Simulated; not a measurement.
# C3H2OZn at 2 levels of theory: results, times and hardware

C3H2OZn has 7 atoms, and is taken here as neutral and with spin multiplicity 1. A run at the r²SCAN-D4/def2-SVP level (97 basis functions) took 6.3 s, on 1 thread of an Intel Xeon at 2.5 GHz (Skylake/Cascade Lake). Every run below took under ten seconds.

Neighbour distances include: Zn–O 2.32 Å, Zn–C 2.01 Å, C–O 1.22 Å, C–C 1.33 to 1.45 Å. Single points, computed with an electronic-structure code. Each one ran with 1 thread of an Intel Xeon at 2.5 GHz (Skylake/Cascade Lake).
- r²SCAN-D4 (def2-SVP, 97 functions; no search from other starts): 6.3 s; energy −1969.48224 hartree
- HF (STO-3G, 40 functions): 5.4 s; energy −1944.33025 hartree

No ratio is drawn from the two times, since the runs differ in settings.

The r²SCAN-D4/def2-SVP run was launched with `dft run input.yaml --threads 1 --pin off --max-ram 2610MiB --events-out events.jsonl --progress --plain --runs-dir runs`.

Times are wall-clock times, each measured once on a shared host, where other jobs can slow it. The program was a development build of December 2026, and later builds may differ in speed. Unless noted, its times include a search for a lower state from other starts. The results hold for the settings shown, and need not be converged.
